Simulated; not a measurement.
# How long does PBE0 take for C44H54Si2?

C44H54Si2 (SMILES CC(C)[Si](C#Cc1c2cc3ccccc3cc2c(C#C[Si](C(C)C)(C(C)C)C(C)C)c2cc3ccccc3cc12)(C(C)C)C(C)C) has 100 atoms, and is taken here as neutral and with spin multiplicity 3, which need not be its ground state. A run at the PBE0-D4/def2-SVP level (922 basis functions) finished in 18 s, on one NVIDIA H100 GPU and 4 threads of an AMD EPYC 7R13 (Zen 3).

Neighbour distances: Si–C 1.84 to 1.93 Å, C–C 1.24 to 1.54 Å, C–H 1.10 to 1.12 Å. Single points, run with an electronic-structure code. Settings: def2-SVP (922 functions); unrestricted; no search from other starts; density fitting. Each one ran with one NVIDIA H100 GPU and 4 threads of an AMD EPYC 7R13 (Zen 3).

| Method | Energy (hartree) | Wall time | Notes |
| --- | --- | --- | --- |
| PBE-D4 | −2284.33374 | 11 s | started from an earlier run |
| PBE0-D4 | −2284.61187 | 18 s |  |

No ratio is drawn from the two times, since the runs differ in settings. A busy host probably lengthened the run of PBE-D4.

The PBE0-D4 run was launched with `dft run in.yaml --threads 4 --pin off --events-out ev --progress --plain --max-ram 46080MiB --backend cuda --devices 0, --max-vram 37GiB`.

Times are wall-clock times, each measured once on a host shared with other jobs, which makes it rough. Other jobs may have used the GPU too. The program was a development build of December 2026, and later builds may differ in speed. Results belong to these settings; their convergence is not shown here.
